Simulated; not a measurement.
The cost of calculations on C3H8NP

C3H8NP (SMILES C=CCNP) has 13 atoms, and is taken here as neutral and with spin multiplicity 1. A run at the CCSD(T)/def2-TZVPP level (278 basis functions) finished in 72 s, on 4 threads of an AMD EPYC 9R45 (Zen 5).

Neighbour distances include: P–N 1.70 Å, C–N 1.45 Å, C–C 1.33 to 1.50 Å, P–H 1.42 to 1.43 Å. Single points, run with an electronic-structure code. Each one ran with 4 threads of an AMD EPYC 9R45 (Zen 5).

Method     Basis                       Energy (hartree)  Correlation energy (hartree)  HOMO–LUMO gap (eV)  Dipole (D)  Wall time  Notes
LDA        def2-TZVPP (278 functions)  −512.44171        –                             4.40                –           0.75 s
revPBE-D4  def2-TZVPP (278 functions)  −515.19157        –                             4.58                –           1.1 s
B97M-V     def2-TZVPP (278 functions)  −515.18356        –                             5.18                –           3.3 s
r²SCAN-D4  def2-TZVPP (278 functions)  −515.14603        –                             5.05                1.38        1.9 s      also forces
HSE06-D4   def2-TZVPP (278 functions)  −514.92736        –                             6.06                –           1.6 s
LC-ωPBE    def2-TZVPP (278 functions)  −515.06186        –                             11.86               –           1.4 s
PBE0-D4    def2-TZVPP (278 functions)  −514.94519        –                             6.85                –           1.4 s
B2PLYP     def2-TZVPP (278 functions)  −514.99770        –                             –                   –           3.1 s      9 frozen orbitals
MP2        def2-QZVPP (538 functions)  −514.43442        −0.92153                      –                   –           12 s       9 frozen orbitals
RPA@PBE    def2-TZVPP (278 functions)  −514.89043        −1.45176                      –                   –           2.5 s      9 frozen orbitals
CCSD(T)    def2-TZVPP (278 functions)  −514.45030        −0.95567                      –                   –           72 s       9 frozen orbitals

On like hardware and at like settings, B2PLYP/def2-TZVPP took about 2.9 times as long as revPBE-D4/def2-TZVPP, RPA@PBE/def2-TZVPP about 2.4 times and CCSD(T)/def2-TZVPP about 69 times. No ratio to revPBE-D4/def2-TZVPP is drawn for r²SCAN-D4/def2-TZVPP or MP2/def2-QZVPP, since the runs differ in settings.

The CCSD(T)/def2-TZVPP run was launched with:
    dft run in.yaml --threads 4 --pin off --events-out ev --progress --plain --max-ram 10444MiB

Times are wall-clock times, each measured once on a shared host, where other jobs can slow it. The times of the program are those of a development build of December 2026. Unless noted, its times include a search for a lower state from other starts. The results hold for the settings shown, and need not be converged.
